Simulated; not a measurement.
# Ga27Sb27H at 3 levels of theory: results, times and hardware

The system is a supercell of composition Ga27Sb27H with a charge of +1 per cell. A run at the HSE06 level (55 atoms, 1×1×1 shifted k mesh) took 50 s, on one NVIDIA H100 GPU and 2 threads of an AMD EPYC 7R13 (Zen 3). Every run below took under a minute.

Cell: 55 atoms, edges of 13.009 Å, angles of 60°, 28.31 Å³ per atom. Single points with forces, computed with an electronic-structure code. Settings: no spin polarisation. Hardware for each run: one NVIDIA H100 GPU and 2 threads of an AMD EPYC 7R13 (Zen 3).

| Method | Basis | k mesh | Gap (eV) | Largest force (eV/Å) | Wall time |
| --- | --- | --- | --- | --- | --- |
| PBE | PAW (an earlier set), 420 eV | 2×2×2 shifted | none | 0.710 | 8.7 s |
| r²SCAN | PAW (an earlier set), 500 eV | 1×1×1 shifted | 0.08 | 0.116 | 6.7 s |
| HSE06 | PAW (an earlier set), 420 eV | 1×1×1 shifted | – | 0.088 | 50 s |

No ratio to PBE is drawn for r²SCAN or HSE06, since the runs differ in settings. At one k point in this cell, the results of HSE06 may be off.

Each time is the wall time of a single run on a shared host, where other jobs can slow it. Other jobs may have used the GPU too. The times of the program are those of a development build of December 2026. Gaps lie between the cell's highest filled and lowest empty level on the k mesh. The results hold for the settings shown, and need not be converged.
